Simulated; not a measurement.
# CH5GaSi: results and run times by method

CH5GaSi (SMILES [CH3][Ga+][SiH2-]) has 8 atoms, and is taken here as neutral and with spin multiplicity 3, which need not be its ground state. A run at the r²SCAN-D4/def2-SVP level (89 basis functions) finished in 5.1 s, on 1 thread of an Arm Neoverse V1.

Neighbour distances: Ga–Si 2.49 Å, Ga–C 2.15 Å, Si–H 1.48 to 1.49 Å, C–H 1.10 Å. Single points, computed with an electronic-structure code. Settings: unrestricted. Each one ran with 1 thread of an Arm Neoverse V1.
- r²SCAN-D4 (def2-SVP, 89 functions; no search from other starts): 5.1 s; energy −2254.94976 hartree
- HF (STO-3G, 37 functions): 6.0 s; energy −2226.83014 hartree

No ratio is drawn from the two times, since the runs differ in settings. ⟨S²⟩ of the unrestricted determinant reaches 2.87, against 2.00 for a pure spin state.

The r²SCAN-D4/def2-SVP run was launched with `dft run input.yaml --threads 1 --pin off --max-ram 2610MiB --events-out events.jsonl --progress --plain --runs-dir runs`.

Each time is the wall time of a single run on a host shared with other jobs, which makes it rough. The times of the program are those of a development build of December 2026. Unless noted, its times include a search for a lower state from other starts. Results belong to these settings; their convergence is not shown here.
